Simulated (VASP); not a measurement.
# NaCrSe2: results and run times by method

The system is a supercell of composition NaCrSe2. A run at the PBE0 level (4 atoms, 3×3×2 k mesh) finished in 12 min in VASP, with 1 MPI rank on an Intel Xeon 6975P-C (Granite Rapids).

Cell: 4 atoms, edges of 3.802, 3.840 and 7.105 Å, angles of 104.6°, 105.7° and 60.5°, 21.51 Å³ per atom. Single point with forces, stress, populations and fields on a grid, computed with VASP 6.6.1. Settings: plane waves to 400 eV with PAW (Cr_pv, Na_pv, Se); a 3×3×2 k mesh; spin-polarised; symmetry off. PBE0 took 12 min with 1 MPI rank on an Intel Xeon 6975P-C (Granite Rapids). Result: no gap, pressure 2.6 GPa, largest force 2.439 eV/Å, net moment 3.00 μB.

The forces show that the atoms are well away from equilibrium. The time of PBE0 includes a first step with PBE, which took 24 s.

Another structure of this composition: 4 atoms, edges of 3.659, 3.635 and 6.943 Å, angles of 105.4°, 105.3° and 60.2°, 19.06 Å³ per atom. Single point with forces, stress and fields on a grid, computed with VASP 6.6.1. Settings: plane waves to 440 eV with PAW (Cr_pv, Na_pv, Se); a 6×6×3 k mesh; no spin polarisation. r²SCAN took 6.3 min with 1 MPI rank on an Intel Xeon Platinum 8375C (Ice Lake). Result: no gap, pressure 5.1 GPa, largest force 2.720 eV/Å.

The forces show that the atoms are well away from equilibrium. The time of r²SCAN includes a first step with PBE, which took 82 s.

Each step of the PBE0 run was launched with `mpirun -np 1 vasp_std > vasp.out`.

Each time is the wall time of a single run on a shared host, where other jobs can slow it. The 3×3×2 mesh is coarse, and a denser one would cost more. The results hold for the settings shown, and need not be converged.
